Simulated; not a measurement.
# Na4O2: results and run times by method

Na4O2 has 6 atoms, and is taken here as neutral and with spin multiplicity 3, which need not be its ground state. A run at the PBE0-D4/def2-TZVP level (190 basis functions) took 39 s, on 2 threads of an Arm Neoverse V1. Every run below took under a minute.

Neighbour distances: Na–Na 2.62 to 3.92 Å, Na–O 2.00 to 2.14 Å. Single points, computed with an electronic-structure code. Settings: def2-TZVP (190 functions); unrestricted; no search from other starts. Hardware for each run: 2 threads of an Arm Neoverse V1.
- PBE-D4 (started from an earlier run): 12 s; energy −799.09294 hartree
- r²SCAN-D4 (started from an earlier run): 49 s; energy −799.50693 hartree
- PBE0-D4: 39 s; energy −799.11916 hartree

No ratio to PBE-D4 is drawn for r²SCAN-D4 or PBE0-D4, because of different settings or a start from an earlier run.

The PBE0-D4 run was launched with `dft run in.yaml --threads 2 --pin off --events-out ev --progress --plain --max-ram 4352MiB`.

Each time is the wall time of a single run on a shared host, where other jobs can slow it. The program was a development build of December 2026, and later builds may differ in speed. The results hold for the settings shown, and need not be converged.
